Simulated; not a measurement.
TaN5H10: results and run times by method

TaN5H10 has 16 atoms, and is taken here as neutral and with spin multiplicity 1. A run at the CCSD(T)/def2-TZVPP level needed 5.5 min, on 8 threads of an Intel Xeon 6975P-C (Granite Rapids).

Neighbour distances: Ta–N 1.98 to 2.03 Å, N–H 1.01 to 1.02 Å. Single points, computed with an electronic-structure code. Settings: def2-TZVPP; core potential. Hardware for each run: 8 threads of an Intel Xeon 6975P-C (Granite Rapids).

Method     Energy (hartree)  Dipole (D)  Wall time  Notes
PBE-D4     −336.81095        0.25        1.9 s      also forces
r²SCAN-D4  −336.98589        0.24        2.9 s      also forces
B3LYP-D4   −337.14961        0.25        3.5 s      also forces
PBE0-D4    −336.77271        0.25        3.5 s      also forces
ωB97M-V    −336.89496        0.26        6.5 s      also forces
B2PLYP     −336.76190        –           4.8 s
MP2        −336.22517        –           3.2 s
CCSD(T)    −336.30530        –           5.5 min

On like hardware and at like settings, r²SCAN-D4 took about 1.5 times as long as PBE-D4, and ωB97M-V about 3.5 times. No ratio to PBE-D4 is drawn for B2PLYP, MP2 or CCSD(T), since the runs differ in settings.

The CCSD(T) run was launched with:
    dft run input.yaml --threads 8 --pin off --max-ram 18432MiB --backend cpu --events-out ev --progress --plain --runs-dir out

Each time is the wall time of a single run on a shared host, where other jobs can slow it. The program was a development build of December 2026, and later builds may differ in speed. Unless noted, its times include a search for a lower state from other starts. Results belong to these settings; their convergence is not shown here.
